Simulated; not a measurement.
# The cost of calculations on C9H12F3Os

C9H12F3Os has 25 atoms, and is taken here with a charge of −1 and with spin multiplicity 1. A run at the B2PLYP/def2-TZVPD level (604 basis functions) took 41 s, on 8 threads of an Intel Xeon Platinum 8259CL (Cascade Lake). Every run below took under a minute.

Neighbour distances include: Os–C 1.87 to 2.28 Å, C–F 1.36 to 1.40 Å, C–C 1.34 to 1.48 Å, Os–H 1.65 Å. Single points, computed with an electronic-structure code. Settings: core potential.
- PBE0-D4 (def2-TZVPPD, 716 functions): 16 s on 8 threads of an Intel Xeon 6975P-C (Granite Rapids); energy −739.99675 hartree
- B2PLYP (def2-TZVPD, 604 functions; 12 frozen orbitals; no search from other starts): 41 s on 8 threads of an Intel Xeon Platinum 8259CL (Cascade Lake); energy −740.05072 hartree

No ratio is drawn from the two times, since the runs differ in hardware and settings.

The B2PLYP/def2-TZVPD run was launched with `dft run input.yaml --threads 8 --pin off --max-ram 27840MiB --events-out events.jsonl --progress --plain --runs-dir runs`.

Times are wall-clock times, each measured once on a host shared with other jobs, which makes it rough. The program was a development build of December 2026, and later builds may differ in speed. Unless noted, its times include a search for a lower state from other starts. The results hold for the settings shown, and need not be converged.
